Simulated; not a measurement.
# Timings for C3H10Sn: revPBE and PBE0

C3H10Sn has 14 atoms, and is taken here as neutral and with spin multiplicity 1. A geometry optimisation at the PBE0-D4/def2-SVP level (118 basis functions) needed 26 s, on 4 threads of an Arm Neoverse V1. Every run below took under a minute.

Neighbour distances at the start: Sn–C 2.21 Å, C–H 1.10 to 1.11 Å. No bond of normal length joins C2H6Sn and CH4, which come within 2.77 Å. Geometry optimisation, computed with an electronic-structure code. Settings: def2-SVP (118 functions); core potential. PBE0-D4 took 26 s on 4 threads of an Arm Neoverse V1. Result: energy −334.37655 hartree, dipole 0.69 D.

Neighbour distances at the start: Sn–C 2.24 Å, C–H 1.11 Å. No bond of normal length joins C2H6Sn and CH4, which come within 2.75 Å. Geometry optimisation, computed with an electronic-structure code. Settings: def2-SVP (118 functions); core potential. revPBE-D4 took 25 s on 4 threads of an Arm Neoverse V1. Result: energy −334.55556 hartree, dipole 0.65 D.

The PBE0-D4 run was launched with `dft run input.yaml --threads 4 --pin off --max-ram 5120MiB --backend cpu --events-out ev --progress --plain --runs-dir out`.

Times are wall-clock times, each measured once on a shared host, where other jobs can slow it. The times of the program are those of a development build of December 2026. Unless noted, its times include a search for a lower state from other starts. Results belong to these settings; their convergence is not shown here.
